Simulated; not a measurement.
# Timings for GeSi: PBEsol and HSE06

The system is a periodic cell of composition GeSi. A run at the HSE06+SOC level (128 atoms, 1×1×1 k mesh) needed 29 min, on one NVIDIA GB300 GPU and 8 threads of an Arm Neoverse V2.

Cell: 128 atoms, space group P1, edges of 15.683 Å, angles of 60°, 21.31 Å³ per atom. Single point with forces, populations and analysis of states, computed with an electronic-structure code. Settings: plane waves to 420 eV with PAW; a 1×1×1 k mesh; noncollinear spin. HSE06+SOC took 29 min on one NVIDIA GB300 GPU and 8 threads of an Arm Neoverse V2. Result: gap 1.09 eV, largest force 0.127 eV/Å.

Starting cell: 128 atoms, space group P1, edges of 15.710 Å, angles of 60°, 21.42 Å³ per atom. Relaxation of the atoms and part of the cell, computed with an electronic-structure code. Further output: populations. Settings: plane waves to 420 eV with PAW; a 1×1×1 shifted k mesh; no spin polarisation. PBEsol took 13 s on one NVIDIA GB300 GPU and 8 threads of an Arm Neoverse V2. Result: relaxed volume 21.31 Å³/atom, gap 0.84 eV.

The HSE06+SOC run was launched with `dft run in.yaml --threads 8 --pin off --max-ram 118750MiB --runs-dir r --events-out ev --progress --plain --backend cuda --devices 0,`.

Each time is the wall time of a single run on a shared host, where other jobs can slow it. Other jobs may have used the GPU too. The times of the program are those of a development build of December 2026. With spin, its times can include a search for a lower state. Gaps are read on the k mesh, which can miss the band edges. The results hold for the settings shown, and need not be converged.
